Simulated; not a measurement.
# What PBE and RPA@PBE cost for B3Sb3

B3Sb3 has 6 atoms, and is taken here with a charge of −1 and with spin multiplicity 2. A run at the RPA@PBE/def2-TZVPD level (279 basis functions) took 39 s, on 4 threads of an Arm Neoverse V2, building on an earlier run. Every run below took under five minutes.

Neighbour distances: B–Sb 2.19 to 2.23 Å, B–B 1.69 to 1.70 Å. Single points, run with an electronic-structure code. Settings: unrestricted; no search from other starts. Hardware for each run: 4 threads of an Arm Neoverse V2.

| Method | Basis | Energy (hartree) | Correlation energy (hartree) | Wall time | Notes |
| --- | --- | --- | --- | --- | --- |
| PBE-D4 | def2-TZVPD (279 functions) | −795.30619 | – | 24 s | core potential; started from an earlier run; also forces |
| r²SCAN-D4 | def2-TZVPD (279 functions) | −795.65332 | – | 55 s | core potential; started from an earlier run |
| HF | STO-3G (96 functions) | −18827.09954 | – | 4.0 s |  |
| BHLYP-D4 | def2-TZVPD (279 functions) | −795.16190 | – | 79 s | core potential; started from an earlier run |
| LC-ωPBE | def2-TZVPD (279 functions) | −795.38164 | – | 27 s | core potential; started from an earlier run |
| PBE0-D4 | def2-TZVPD (279 functions) | −795.33719 | – | 2.4 min | core potential; started from an earlier run |
| MP2 | def2-TZVPD (279 functions) | −793.20241 | −1.32757 | 19 s | 15 frozen orbitals; core potential; started from an earlier run |
| RPA@PBE | def2-TZVPD (279 functions) | −793.65881 | −1.87700 | 39 s | 15 frozen orbitals; core potential; started from an earlier run |

No ratio to PBE-D4/def2-TZVPD is drawn for the higher levels, since the runs differ in settings. The highest filled level lies above zero in at least one run, where the extra charge is then held only by the finite basis. ⟨S²⟩ of the unrestricted determinant reaches 1.67, against 0.75 for a pure spin state.

The RPA@PBE/def2-TZVPD run was launched with `dft run in.yaml --threads 4 --pin off --events-out ev --progress --plain --max-ram 4787MiB`.

Each time is the wall time of a single run on a shared host, where other jobs can slow it. The times of the program are those of a development build of December 2026. The results hold for the settings shown, and need not be converged.
